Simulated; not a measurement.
# What PBE and CCSD(T) cost for LiInHCl

LiInHCl has 4 atoms, and is taken here as neutral and with spin multiplicity 1. A run at the CCSD(T)/def2-TZVPP level (125 basis functions) finished in 5.0 s, on 2 threads of an Arm Neoverse V2.

Neighbour distances include: In–Cl 2.72 Å, Li–In 2.95 Å, Li–Cl 2.14 Å, In–H 2.04 Å. Single points, computed with an electronic-structure code. Settings: def2-TZVPP (125 functions); core potential. Hardware for each run: 2 threads of an Arm Neoverse V2.
- PBE-D4: 1.1 s; energy −658.36675 hartree
- r²SCAN-D4: 2.6 s; energy −658.60942 hartree
- B3LYP-D4: 1.6 s; energy −658.67837 hartree
- PBE0-D4: 1.5 s; energy −658.40433 hartree, HOMO–LUMO gap 4.56 eV
- ωB97M-V: 5.5 s; energy −658.48752 hartree
- CCSD(T) (9 frozen orbitals): 5.0 s; energy −657.41663 hartree, correlation energy −0.55599 hartree

On like hardware and at like settings, r²SCAN-D4 took about 2.5 times as long as PBE-D4, ωB97M-V about 5.2 times and CCSD(T) about 4.8 times.

The CCSD(T) run was launched with `dft run in.yaml --threads 2 --pin off --events-out ev --progress --plain --max-ram 4352MiB`.

Times are wall-clock times, each measured once on a shared host, where other jobs can slow it. The program was a development build of December 2026, and later builds may differ in speed. Unless noted, its times include a search for a lower state from other starts. The results hold for the settings shown, and need not be converged.
